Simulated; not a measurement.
# How long does HSE06 take for Ga48O73?

The system is a supercell of composition Ga48O73. A run at the HSE06 level (121 atoms, 1×1×1 shifted k mesh) needed 2.4 min, on one NVIDIA H100 GPU and 4 threads of an AMD EPYC 7R13 (Zen 3). Every run below took under five minutes.

Cell: 121 atoms, edges of 12.277, 9.142 and 11.621 Å, angles of 90°, 103.7° and 90°, 10.47 Å³ per atom. Single point with forces, populations, fields on a grid and analysis of states, run with an electronic-structure code. Settings: plane waves to 420 eV with PAW; a 1×1×1 shifted k mesh; no spin polarisation; symmetry off. HSE06 took 2.4 min on one NVIDIA H100 GPU and 4 threads of an AMD EPYC 7R13 (Zen 3). Result: gap 4.44 eV, largest force 0.756 eV/Å.

The forces show that the atoms are well away from equilibrium.

Starting cell: 121 atoms, edges of 12.277, 9.142 and 11.621 Å, angles of 90°, 103.7° and 90°, 10.47 Å³ per atom. Its atoms' positions may differ from those above. Relaxation of the atoms, run with an electronic-structure code. Further output: populations. Settings: plane waves to 420 eV with PAW; a 1×1×1 shifted k mesh; no spin polarisation; symmetry off. PBEsol took 11 s on one NVIDIA GB200 GPU and 8 threads of an Arm Neoverse V2. Result: gap 2.64 eV.

The HSE06 run was launched with `dft run in.yaml --threads 4 --pin off --max-ram 38950MiB --runs-dir r --events-out ev --progress --plain --backend cuda --devices 0, --max-vram 37GiB`.

Each time is the wall time of a single run on a shared host, where other jobs can slow it. Other jobs may have used the GPU too. The program was a development build of December 2026, and later builds may differ in speed. Gaps lie between the cell's highest filled and lowest empty level on the k mesh. The results hold for the settings shown, and need not be converged.
